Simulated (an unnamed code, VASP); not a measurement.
# How long does HSE06 take for OsSb2?

The system is a crystal of composition OsSb2. A run at the HSE06 level (3 atoms, 6×6×4 k mesh) needed 52 s in the unnamed code, on 2 threads of an Arm Neoverse V1.

Cell: 3 atoms, space group P-3m1, edges of 3.709, 3.709 and 5.889 Å, angles of 90°, 90° and 120°, 23.39 Å³ per atom. Single points with forces, stress, populations and fields on a grid, run with the unnamed code. Settings: no spin polarisation. Each run used 2 threads of an Arm Neoverse V1.
- PBE (plane waves to 420 eV with PAW; 10×10×6 mesh; also bands on a path, DOS and Bader charges): 28 s; no gap, pressure 0.0 GPa, largest force 0.000 eV/Å
- r²SCAN (plane waves to 500 eV with PAW; 10×10×6 mesh): 12 s; no gap, pressure −2.3 GPa, largest force 0.293 eV/Å
- HSE06 (plane waves to 420 eV with PAW; 6×6×4 mesh): 52 s; no gap, pressure −5.0 GPa, largest force 0.303 eV/Å

No ratio to PBE is drawn for r²SCAN or HSE06, since the runs differ in settings.

The cell is the same as above. Single points with forces and stress, run with VASP 6.6.1. Settings: no spin polarisation. Hardware for each run: 1 MPI rank on an Intel Xeon.
- PBE (plane waves to 600 eV with PAW (Os, Sb); 10×10×6 mesh): no gap, pressure −0.2 GPa, largest force 0.015 eV/Å
- r²SCAN (plane waves to 660 eV with PAW (Os, Sb); 10×10×6 mesh): no gap, pressure −2.4 GPa, largest force 0.290 eV/Å
- HSE06 (plane waves to 520 eV with PAW (Os, Sb); 6×6×4 mesh): no gap, pressure −5.9 GPa, largest force 0.348 eV/Å

No ratio to PBE is drawn for r²SCAN or HSE06, since the runs differ in settings.

The HSE06 (unnamed code) run was launched with `dft run input.yaml --threads 2 --pin off --max-ram 2662MiB --backend cpu --events-out ev --progress --plain --runs-dir out`.

Times are wall-clock times, each measured once on a host shared with other jobs, which makes it rough. The times of the unnamed code are those of a development build of December 2026. The results hold for the settings shown, and need not be converged.
